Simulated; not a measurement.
# GaNHSeCl: results and run times by method

GaNHSeCl has 5 atoms, and is taken here as neutral and with spin multiplicity 1. A run at the r²SCAN-D4/def2-SVP level (101 basis functions) finished in 1.5 s, on 1 thread of an AMD EPYC 9R45 (Zen 5). Every run below took under ten seconds.

Neighbour distances: Ga–Cl 2.15 Å, N–Se 1.73 Å, Ga–N 2.24 Å, N–H 1.03 Å. Single points, computed with an electronic-structure code. Each run used 1 thread of an AMD EPYC 9R45 (Zen 5).

| Method | Basis | Energy (hartree) | HOMO–LUMO gap (eV) | Wall time | Notes |
| --- | --- | --- | --- | --- | --- |
| r²SCAN-D4 | def2-SVP (101 functions) | −4841.16487 | 0.48 | 1.5 s | no search from other starts |
| HF | STO-3G (51 functions) | −4783.27265 | – | 0.72 s |  |

No cost ratio is given, since the runs differ in settings.

The r²SCAN-D4/def2-SVP run was launched with `dft run input.yaml --threads 1 --pin off --max-ram 2610MiB --events-out events.jsonl --progress --plain --runs-dir runs`.

Times are wall-clock times, each measured once on a host shared with other jobs, which makes it rough. The program was a development build of December 2026, and later builds may differ in speed. Unless noted, its times include a search for a lower state from other starts. The results hold for the settings shown, and need not be converged.
